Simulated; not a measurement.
# What BLYP and CCSD(T) cost for InSiH4SOF

InSiH4SOF (SMILES [OH][InH][S][SiH2]F) has 9 atoms, and is taken here as neutral and with spin multiplicity 1. A run at the CCSD(T)/def2-TZVPP level (252 basis functions) took 4.9 min, on 4 threads of an Arm Neoverse V2. Every run below took under ten minutes.

Neighbour distances include: In–S 2.45 Å, In–O 1.97 Å, Si–S 2.09 Å, Si–F 1.64 Å. Single points, computed with an electronic-structure code. Settings: core potential. Each one ran with 4 threads of an Arm Neoverse V2.

| Method | Basis | Energy (hartree) | Correlation energy (hartree) | HOMO–LUMO gap (eV) | Dipole (D) | Wall time | Notes |
| --- | --- | --- | --- | --- | --- | --- | --- |
| BLYP-D4 | def2-TZVPP (252 functions) | −1055.47532 | – | 3.97 | – | 2.8 s |  |
| revPBE-D4 | def2-TZVPP (252 functions) | −1055.40418 | – | 4.14 | – | 2.6 s |  |
| B97M-V | def2-TZVPP (252 functions) | −1055.30375 | – | 4.56 | – | 11 s |  |
| r²SCAN-D4 | def2-TZVPP (252 functions) | −1055.47803 | – | 4.64 | 1.17 | 6.5 s | also forces |
| HSE06-D4 | def2-TZVPP (252 functions) | −1055.07695 | – | 5.31 | – | 5.5 s |  |
| PBE0-D4 | def2-TZVPP (252 functions) | −1055.10011 | – | 6.07 | – | 5.0 s |  |
| r²SCAN0-D4 | def2-TZVPP (252 functions) | −1055.40934 | – | 6.43 | – | 8.0 s |  |
| B2PLYP | def2-TZVPP (252 functions) | −1054.97117 | – | – | – | 8.5 s | 16 frozen orbitals |
| MP2 | def2-QZVPP (456 functions) | −1053.91796 | −1.33808 | – | – | 28 s | 16 frozen orbitals |
| RPA@PBE | def2-TZVPP (252 functions) | −1054.13867 | −1.67372 | – | – | 8.0 s | 16 frozen orbitals |
| CCSD(T) | def2-TZVPP (252 functions) | −1053.69148 | −1.14232 | – | – | 4.9 min | 16 frozen orbitals |

At the same numerical settings on the same kind of machine, B2PLYP/def2-TZVPP took about 3.0 times as long as BLYP-D4/def2-TZVPP, RPA@PBE/def2-TZVPP about 2.9 times and CCSD(T)/def2-TZVPP about 100 times. No ratio to BLYP-D4/def2-TZVPP is drawn for r²SCAN-D4/def2-TZVPP or MP2/def2-QZVPP, since the runs differ in settings.

The CCSD(T)/def2-TZVPP run was launched with `dft run in.yaml --threads 4 --pin off --events-out ev --progress --plain --max-ram 10444MiB`.

Each time is the wall time of a single run on a shared host, where other jobs can slow it. The times of the program are those of a development build of December 2026. Unless noted, its times include a search for a lower state from other starts. Results belong to these settings; their convergence is not shown here.
